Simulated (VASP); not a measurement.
# How long does rSCAN take for CsF?

The system is CsF in a periodic box. A run at the rSCAN level (2 atoms, 1×1×1 k mesh) needed 7.9 min in VASP, with 1 MPI rank on an Intel Xeon Platinum 8488C (Sapphire Rapids). Every run below took under ten minutes.

Cell: 2 atoms, edges of 9.000, 9.000 and 12.000 Å, angles of 90°. Single points with forces, run with VASP 6.6.1. Settings: plane waves to 720 eV with PAW (Cs_sv, F); a 1×1×1 k mesh; no spin polarisation.

| Method | Gap (eV) | Largest force (eV/Å) | Wall time | Hardware |
| --- | --- | --- | --- | --- |
| revPBE | 3.35 | 0.062 | 2.0 min | 1 MPI rank, Intel Xeon 6975P-C (Granite Rapids) |
| rSCAN | 4.27 | 0.203 | 7.9 min | 1 MPI rank, Intel Xeon Platinum 8488C (Sapphire Rapids) |

No ratio is drawn from the two times, since the runs differ in hardware and settings. The gap is 0.92 eV wider with rSCAN than with revPBE.

The rSCAN run was launched with `mpirun -np 1 vasp_gam > vasp.out`.

Each time is the wall time of a single run on a host shared with other jobs, which makes it rough. Gaps lie between the cell's highest filled and lowest empty level on the k mesh. The results hold for the settings shown, and need not be converged.
